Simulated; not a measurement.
Timings for CuNH3: PBE, CCSDT(Q) and more

CuNH3 has 5 atoms, and is taken here with a charge of +1 and with spin multiplicity 3, which need not be its ground state. A run at the CCSDT(Q)/def2-SVP level (60 basis functions) took 16 s, on one NVIDIA H100 GPU and 2 threads of an AMD EPYC 7R13 (Zen 3). Every run below took under a minute.

Neighbour distances: Cu–N 2.02 Å, N–H 1.02 Å. Single points, run with an electronic-structure code. Settings: def2-SVP (60 functions); unrestricted.

Method    Energy (hartree)  Correlation energy (hartree)  Wall time  Hardware                                            Notes
PBE       −1696.12955       –                             4.3 s      1 thread, AMD EPYC 7R13 (Zen 3)
r²SCAN    −1696.41314       –                             18 s       1 thread, AMD EPYC 7R13 (Zen 3)
HF        −1694.63537       –                             2.7 s      1 thread, AMD EPYC 7R13 (Zen 3)
B3LYP     −1696.50641       –                             4.0 s      1 thread, AMD EPYC 7R13 (Zen 3)
PBE0      −1696.15333       –                             4.0 s      1 thread, AMD EPYC 7R13 (Zen 3)
ωB97M-V   −1696.33438       –                             25 s       1 thread, AMD EPYC 7R13 (Zen 3)
B2PLYP    −1696.06165       –                             6.0 s      1 thread, AMD EPYC 7R13 (Zen 3)                     10 frozen orbitals
RPA@PBE   −1695.20048       −0.63752                      5.5 s      1 thread, AMD EPYC 7R13 (Zen 3)                     10 frozen orbitals
CCSD(T)   −1695.03604       −0.40066                      18 s       1 thread, AMD EPYC 7R13 (Zen 3)                     10 frozen orbitals
CCSDT(Q)  −1695.03581       −0.40043                      16 s       1 × NVIDIA H100 + 2 threads, AMD EPYC 7R13 (Zen 3)  10 frozen orbitals

No ratio to PBE is drawn for the higher levels, because of different hardware or searches for a lower state. CCSDT(Q) lies 0.23 millihartree above CCSD(T).

The CCSDT(Q) run was launched with:
    dft run in.yaml --threads 2 --pin off --events-out ev --progress --plain --max-ram 24576MiB --backend cuda --devices 0, --max-vram 18GiB

Times are wall-clock times, each measured once on a shared host, where other jobs can slow it. Other jobs may have used the GPU too. The times of the program are those of a development build of December 2026. Unless noted, its times include a search for a lower state from other starts. The results hold for the settings shown, and need not be converged.
